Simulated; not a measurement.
# How long does CCSD(T) take for C4H6BF3O?

C4H6BF3O (SMILES FB(F)C1OCCC1F) has 15 atoms, and is taken here as neutral and with spin multiplicity 1. A run at the CCSD(T)/def2-SVP level (156 basis functions) needed 75 s, on 4 threads of an Arm Neoverse V1.

Neighbour distances include: C–F 1.42 Å, C–O 1.42 to 1.44 Å, B–F 1.33 Å, C–C 1.52 to 1.54 Å. Single points, computed with an electronic-structure code. Each one ran with 4 threads of an Arm Neoverse V1.

| Method | Basis | Energy (hartree) | Correlation energy (hartree) | Wall time | Notes |
| --- | --- | --- | --- | --- | --- |
| MP2 | def2-TZVPP (363 functions) | −554.90871 | −1.73181 | 13 s | 9 frozen orbitals |
| CCSD(T) | def2-SVP (156 functions) | −553.95698 | −1.44325 | 75 s | 9 frozen orbitals |

No ratio is drawn from the two times, since the runs differ in settings.

Another geometry was used too. Neighbour distances include: C–F 1.38 Å, C–O 1.41 to 1.43 Å, B–F 1.31 Å, C–C 1.53 to 1.56 Å. Single point, run with an electronic-structure code. Settings: def2-SVP (156 functions); no search from other starts. r²SCAN-D4 took 2.1 s on 4 threads of an Arm Neoverse V1. Result: energy −555.05916 hartree.

The CCSD(T)/def2-SVP run was launched with `dft run input.yaml --threads 4 --pin off --max-ram 7830MiB --events-out events.jsonl --progress --plain --runs-dir runs`.

Each time is the wall time of a single run on a shared host, where other jobs can slow it. The times of the program are those of a development build of December 2026. Unless noted, its times include a search for a lower state from other starts. Results belong to these settings; their convergence is not shown here.
